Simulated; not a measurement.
# The cost of calculations on CH2FGaS

CH2FGaS (SMILES F[CH]1[S][GaH]1) has 6 atoms, and is taken here as neutral and with spin multiplicity 1. A run at the CCSD(T)/def2-TZVP level (159 basis functions) took 45 s, on 2 threads of an Arm Neoverse V1.

Neighbour distances include: Ga–S 2.21 Å, Ga–C 1.96 Å, C–S 1.89 Å, C–F 1.37 Å. Single points, computed with an electronic-structure code. Each run used 2 threads of an Arm Neoverse V1.

| Method | Basis | Energy (hartree) | Correlation energy (hartree) | HOMO–LUMO gap (eV) | Dipole (D) | Wall time | Notes |
| --- | --- | --- | --- | --- | --- | --- | --- |
| PBE0 | def2-TZVPD (195 functions) | −2461.70997 | – | 5.05 | 3.07 | 6.6 s | also forces |
| CCSD(T) | def2-TZVP (159 functions) | −2460.13452 | −0.85543 | – | – | 45 s | 16 frozen orbitals |

No ratio is drawn from the two times, since the runs differ in settings.

The CCSD(T)/def2-TZVP run was launched with `dft run input.yaml --threads 2 --pin off --max-ram 4350MiB --events-out events.jsonl --progress --plain --runs-dir runs`.

Each time is the wall time of a single run on a shared host, where other jobs can slow it. The program was a development build of December 2026, and later builds may differ in speed. Unless noted, its times include a search for a lower state from other starts. Results belong to these settings; their convergence is not shown here.
